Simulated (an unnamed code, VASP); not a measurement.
# How long does PBE0 take for MgSiN2?

The system is a crystal of composition MgSiN2. A run at the PBE0 level (8 atoms, 4×4×4 k mesh) took 69 min in VASP, with 1 MPI rank on an AMD EPYC 7R13 (Zen 3).

Cell: 8 atoms, space group I-42d, edges of 5.156 Å, angles of 127.1°, 127.1° and 78.1°, 10.56 Å³ per atom. Single point with forces, stress and fields on a grid, run with VASP 6.6.1. Settings: plane waves to 520 eV with PAW (Mg, N, Si); a 4×4×4 k mesh; no spin polarisation. PBE0 took 69 min with 1 MPI rank on an AMD EPYC 7R13 (Zen 3). Result: gap 5.58 eV, pressure −1.2 GPa, largest force 0.073 eV/Å.

The time of PBE0 includes a first step with PBE, which took 29 s. A busy host probably lengthened the run of PBE0.

Another cell: 8 atoms, space group I-42d, edges of 5.148 Å, angles of 127.1°, 127.1° and 78°, 10.50 Å³ per atom. Single point with forces and stress, run with the unnamed code. Settings: plane waves to 420 eV with PAW; a 6×6×6 k mesh; no spin polarisation. PBEsol result: gap 3.37 eV, pressure 2.4 GPa, largest force 0.145 eV/Å.

Each step of the PBE0 run was launched with `mpirun -np 1 vasp_std > vasp.out`.

Each time is the wall time of a single run on a host shared with other jobs, which makes it rough. The unnamed code was a development build of December 2026. Gaps are read on the k mesh, which can miss the band edges. Results belong to these settings; their convergence is not shown here.
